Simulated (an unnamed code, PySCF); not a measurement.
The cost of calculations on C3H3ClN2S

C3H3ClN2S (SMILES Cc1snnc1Cl) has 10 atoms, and is taken here as neutral and with spin multiplicity 1. An NMR calculation at the B3LYP/pcSseg-1 level (148 basis functions) finished in 15 s in PySCF, on 1 thread of an Arm Neoverse V1.

Neighbour distances include: N–S 1.66 Å, C–Cl 1.70 Å, C–S 1.71 Å, N–N 1.25 Å. NMR calculations, computed with PySCF 2.14.0 (with in-house routines). Settings: density fitting. Each run used 1 thread of an Arm Neoverse V1.

Method  Basis                        Mean C shielding (ppm)  Mean H shielding (ppm)  HOMO–LUMO gap (eV)  Wall time  Notes
PW91    Sadlej pVTZ (211 functions)  88.9                    29.27                   3.62                49 s
B3LYP   pcSseg-1 (148 functions)     71.2                    29.02                   5.53                15 s       continuum solvent, cyclohexane
PBE0    pcSseg-1 (148 functions)     78.8                    28.99                   5.95                16 s       also field gradients

No ratio to PW91 is drawn for B3LYP/pcSseg-1 or PBE0/pcSseg-1, since the runs differ in settings.

Another geometry was used too. Neighbour distances include: C–Cl 1.70 Å, N–S 1.66 Å, C–S 1.71 Å, N–N 1.25 Å. Single point, computed with the unnamed code. Settings: def2-SVP (121 functions); no search from other starts. r²SCAN-D4 result: energy −1083.36063 hartree.

The r²SCAN-D4/def2-SVP run was launched with:
    dft run input.yaml --threads 2 --pin off --max-ram 4350MiB --events-out events.jsonl --progress --plain --runs-dir runs

Each time is the wall time of a single run on a host shared with other jobs, which makes it rough. The unnamed code was a development build of December 2026. The results hold for the settings shown, and need not be converged.
